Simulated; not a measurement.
# What HF and r²SCAN cost for C5H8ClFO

C5H8ClFO (SMILES COC(CF)=C(C)Cl) has 16 atoms, and is taken here as neutral and with spin multiplicity 1. A run at the r²SCAN-D4/def2-SVP level (156 basis functions) needed 2.3 s, on 4 threads of an Arm Neoverse V1. Every run below took under ten seconds.

Neighbour distances include: C–Cl 1.73 Å, C–F 1.38 Å, C–O 1.37 to 1.42 Å, C–C 1.34 to 1.50 Å. Single points, run with an electronic-structure code. Hardware for each run: 4 threads of an Arm Neoverse V1.

| Method | Basis | Energy (hartree) | Wall time | Notes |
| --- | --- | --- | --- | --- |
| r²SCAN-D4 | def2-SVP (156 functions) | −829.92320 | 2.3 s | no search from other starts |
| HF | STO-3G (52 functions) | −818.10542 | 0.22 s |  |

No cost ratio is given, since the runs differ in settings.

The r²SCAN-D4/def2-SVP run was launched with `dft run input.yaml --threads 4 --pin off --max-ram 7830MiB --events-out events.jsonl --progress --plain --runs-dir runs`.

Each time is the wall time of a single run on a shared host, where other jobs can slow it. The times of the program are those of a development build of December 2026. Unless noted, its times include a search for a lower state from other starts. The results hold for the settings shown, and need not be converged.
